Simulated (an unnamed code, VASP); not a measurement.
# Timings for SnBrF: PBE, HSE06 and more

The system is a slab of composition SnBrF. A run at the HSE06 level (3 atoms, 6×6×1 k mesh) needed 3.3 min in the unnamed code, on 4 threads of an Arm Neoverse V1.

Cell: 3 atoms, edges of 3.874, 3.874 and 29.476 Å, angles of 90°, 90° and 120°. Single points with forces, stress and bands on a path, computed with the unnamed code. Settings: no spin polarisation. Each run used 4 threads of an Arm Neoverse V1.

| Method | Basis | k mesh | Gap (eV) | Largest force (eV/Å) | Wall time | Notes |
| --- | --- | --- | --- | --- | --- | --- |
| PBE | PAW, 420 eV | 12×12×1 | 2.63 | 0.178 | 7.5 s | also fields on a grid |
| r²SCAN | PAW, 500 eV | 12×12×1 | 2.86 | 0.001 | 14 s |  |
| HF | PAW, 420 eV | 6×6×1 | 8.96 | 0.295 | 4.8 min |  |
| HSE06 | PAW, 420 eV | 6×6×1 | 3.42 | 0.053 | 3.3 min | also fields on a grid |
| PBE0 | PAW, 420 eV | 6×6×1 | 4.13 | 0.050 | 3.1 min | also fields on a grid |

No ratio to PBE is drawn for r²SCAN, HSE06 or PBE0, since the runs differ in settings.

The cell is the same as above. Single points with forces and stress, run with VASP 6.6.1. Settings: no spin polarisation.

| Method | Basis | k mesh | Gap (eV) | Largest force (eV/Å) | Hardware | Notes |
| --- | --- | --- | --- | --- | --- | --- |
| PBE | PAW (Br, F, Sn_d), 520 eV | 12×12×1 | 2.63 | 0.184 | 1 MPI rank, Intel Xeon |  |
| r²SCAN | PAW (Br, F, Sn_d), 580 eV | 12×12×1 | 2.85 | 0.017 | 1 MPI rank, Intel Xeon |  |
| HSE06 | PAW (Br, F, Sn_d), 520 eV | 6×6×1 | 3.42 | 0.048 | 1 MPI rank, Intel Xeon (Emerald Rapids) | also fields on a grid |

The starting cell is the same as above. Relaxation of the atoms and part of the cell, run with the unnamed code. Settings: plane waves to 420 eV with PAW; a 6×6×1 k mesh; no spin polarisation. HSE06 took 9.0 min on 4 threads of an Arm Neoverse V1. Result: gap 3.46 eV.

Another structure of this composition, at the start: 3 atoms, edges of 3.915, 3.915 and 29.476 Å, angles of 90°, 90° and 120°. Relaxations of the atoms and part of the cell, run with the unnamed code. Settings: a 12×12×1 k mesh; no spin polarisation. Each one ran with 4 threads of an Arm Neoverse V1.

| Method | Basis | Gap (eV) | Wall time | Notes |
| --- | --- | --- | --- | --- |
| PBEsol | PAW, 420 eV | 2.50 | 24 s |  |
| r²SCAN | PAW, 500 eV | 2.86 | 59 s | also fields on a grid |

No cost ratio is given, since the runs differ in settings.

The HSE06 (unnamed code, single point) run was launched with `dft run input.yaml --threads 4 --pin off --max-ram 5529MiB --backend cpu --events-out ev --progress --plain --runs-dir out`.

Times are wall-clock times, each measured once on a shared host, where other jobs can slow it. The times of the unnamed code are those of a development build of December 2026. Gaps lie between the cell's highest filled and lowest empty level on the k mesh. The results hold for the settings shown, and need not be converged.
